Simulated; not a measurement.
What r²SCAN and CCSD(T) cost for CH4OSSi

CH4OSSi (SMILES C[Si](=O)S) has 8 atoms, and is taken here as neutral and with spin multiplicity 1. A run at the CCSD(T)/def2-TZVP level (160 basis functions) took 38 s, on 2 threads of an Intel Xeon at 2.5 GHz (Skylake/Cascade Lake).

Neighbour distances include: Si–S 2.11 Å, Si–O 1.53 Å, Si–C 1.85 Å, S–H 1.35 Å. Single points, computed with an electronic-structure code. Each run used 2 threads of an Intel Xeon at 2.5 GHz (Skylake/Cascade Lake).

Method   Basis                       Energy (hartree)  Correlation energy (hartree)  HOMO–LUMO gap (eV)  Dipole (D)  Wall time  Notes
PBE0     def2-TZVPD (202 functions)  −803.16103        –                             6.78                3.71        12 s       also forces
CCSD(T)  def2-TZVP (160 functions)   −802.40172        −0.75608                      –                   –           38 s       12 frozen orbitals

No cost ratio is given, since the runs differ in settings.

Another geometry was used too. Neighbour distances include: Si–S 2.14 Å, Si–O 1.51 Å, Si–C 1.88 Å, S–H 1.32 Å. Single point, run with an electronic-structure code. Settings: def2-SVP (84 functions); no search from other starts. r²SCAN-D4 took 2.0 s on 2 threads of an Intel Xeon at 2.5 GHz (Skylake/Cascade Lake). Result: energy −803.04970 hartree.

The CCSD(T)/def2-TZVP run was launched with:
    dft run input.yaml --threads 2 --pin off --max-ram 4350MiB --events-out events.jsonl --progress --plain --runs-dir runs

Times are wall-clock times, each measured once on a shared host, where other jobs can slow it. The program was a development build of December 2026, and later builds may differ in speed. Unless noted, its times include a search for a lower state from other starts. The results hold for the settings shown, and need not be converged.
